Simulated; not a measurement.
Ga3N3: results and run times by method

Ga3N3 has 6 atoms, and is taken here with a charge of −1 and with spin multiplicity 2. A run at the RPA@PBE/def2-TZVPD level (273 basis functions) needed 16 s, on 4 threads of an Arm Neoverse V2, building on an earlier run. Every run below took under five minutes.

Neighbour distances: Ga–N 1.81 to 2.05 Å, N–N 1.16 Å. No bond of normal length joins GaN2 and Ga2N, which come within 2.59 Å. Single points, run with an electronic-structure code. Settings: def2-TZVPD (273 functions); unrestricted; no search from other starts; started from an earlier run. Each run used 4 threads of an Arm Neoverse V2.

Method     Energy (hartree)  Correlation energy (hartree)  Wall time  Notes
PBE-D4     −5937.89766       –                             9.5 s      also forces
revPBE-D4  −5938.49726       –                             9.0 s
r²SCAN-D4  −5938.80352       –                             21 s
LC-ωPBE    −5937.98319       –                             26 s
PBE0-D4    −5937.96914       –                             76 s
MP2        −5934.36638       −1.22030                      35 s       30 frozen orbitals
RPA@PBE    −5934.89450       −1.89094                      16 s       30 frozen orbitals

No ratio to PBE-D4 is drawn for the higher levels, since the runs differ in settings. ⟨S²⟩ of the unrestricted determinant reaches 1.09, against 0.75 for a pure spin state.

The RPA@PBE run was launched with:
    dft run in.yaml --threads 4 --pin off --events-out ev --progress --plain --max-ram 4787MiB

Each time is the wall time of a single run on a shared host, where other jobs can slow it. The program was a development build of December 2026, and later builds may differ in speed. Results belong to these settings; their convergence is not shown here.
